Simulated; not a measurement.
# What PBE and CCSD(T) cost for AgBF3

AgBF3 has 5 atoms, and is taken here with a charge of +1 and with spin multiplicity 1. A run at the CCSD(T)/def2-TZVPPD level (213 basis functions) needed 2.8 min, on 4 threads of an Arm Neoverse V2. Every run below took under five minutes.

Neighbour distances: Ag–F 2.37 Å, Ag–B 2.82 Å, B–F 1.28 to 1.33 Å. Single points, run with an electronic-structure code. Settings: def2-TZVPPD (213 functions); core potential. Each one ran with 4 threads of an Arm Neoverse V2.

| Method | Energy (hartree) | Correlation energy (hartree) | HOMO–LUMO gap (eV) | Wall time | Notes |
| --- | --- | --- | --- | --- | --- |
| PBE-D4 | −471.09419 | – | – | 1.4 s |  |
| r²SCAN-D4 | −471.32161 | – | – | 2.7 s |  |
| B3LYP-D4 | −471.46914 | – | – | 2.1 s |  |
| PBE0-D4 | −471.08964 | – | 7.16 | 2.9 s |  |
| ωB97M-V | −471.27979 | – | – | 6.5 s |  |
| CCSD(T) | −470.70964 | −1.48292 | – | 2.8 min | 4 frozen orbitals |

On like hardware and at like settings, r²SCAN-D4 took about 1.8 times as long as PBE-D4, ωB97M-V about 4.5 times and CCSD(T) about 110 times.

The CCSD(T) run was launched with `dft run in.yaml --threads 4 --pin off --events-out ev --progress --plain --max-ram 9574MiB`.

Times are wall-clock times, each measured once on a shared host, where other jobs can slow it. The program was a development build of December 2026, and later builds may differ in speed. Unless noted, its times include a search for a lower state from other starts. The results hold for the settings shown, and need not be converged.
